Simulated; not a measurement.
# C3H4F4: results and run times by method

C3H4F4 has 11 atoms, and is taken here with a charge of +1 and with spin multiplicity 2. A run at the PBE0/def2-SVPD level (184 basis functions) needed 19 s, on 2 threads of an Arm Neoverse V2. Every run below took under a minute.

Neighbour distances: C–F 1.33 to 1.37 Å, C–C 1.51 to 1.52 Å, C–H 1.10 Å. Single point, run with an electronic-structure code. Settings: def2-SVPD (184 functions); unrestricted. PBE0 took 19 s on 2 threads of an Arm Neoverse V2. Result: energy −514.78138 hartree.

Another geometry was used too. Neighbour distances: C–F 1.33 to 1.38 Å, C–C 1.50 to 1.52 Å, C–H 1.09 Å. Single point with forces, run with an electronic-structure code. Settings: def2-mTZVPP (173 functions); unrestricted. B3LYP-D4 took 11 s on 4 threads of an Arm Neoverse V1. Result: energy −515.87491 hartree.

The PBE0/def2-SVPD run was launched with `dft run input.yaml --threads 2 --pin off --max-ram 5220MiB --events-out events.jsonl --progress --plain --runs-dir runs`.

Times are wall-clock times, each measured once on a host shared with other jobs, which makes it rough. The times of the program are those of a development build of December 2026. Unless noted, its times include a search for a lower state from other starts. The results hold for the settings shown, and need not be converged.
